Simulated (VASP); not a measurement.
# The cost of calculations on NdTe

The system is a crystal of composition NdTe. A relaxation of cell and atoms at the r²SCAN-D3(BJ) level (2 atoms, 7×7×7 k mesh) took 37 min in VASP, with 1 MPI rank on an Intel Xeon Platinum 8175M (Skylake).

Starting cell: 2 atoms, space group Fm-3m, edges of 4.428 Å, angles of 60°, 30.69 Å³ per atom. Relaxations of cell and atoms, run with VASP 6.6.1. Further output: populations. Settings: plane waves to 600 eV with PAW (Nd, Te); spin-polarised. Hardware for each run: 1 MPI rank on an Intel Xeon Platinum 8175M (Skylake).

| Method | k mesh | Relaxed volume (Å³/atom) | Gap (eV) | Net moment (μB) | Wall time |
| --- | --- | --- | --- | --- | --- |
| PBE | 5×5×5 | 33.65 | none | 3.82 | 11 min |
| TPSS | 7×7×7 | 32.99 | none | 3.70 | 24 min |
| r²SCAN-D3(BJ) | 7×7×7 | 32.69 | none | 3.71 | 37 min |

No ratio to PBE is drawn for TPSS or r²SCAN-D3(BJ), since the runs differ in settings.

The r²SCAN-D3(BJ) run was launched with `mpirun -np 1 vasp_std > vasp.out`.

Each time is the wall time of a single run on a shared host, where other jobs can slow it. Some runs may not have reached the lowest state. Results belong to these settings; their convergence is not shown here.
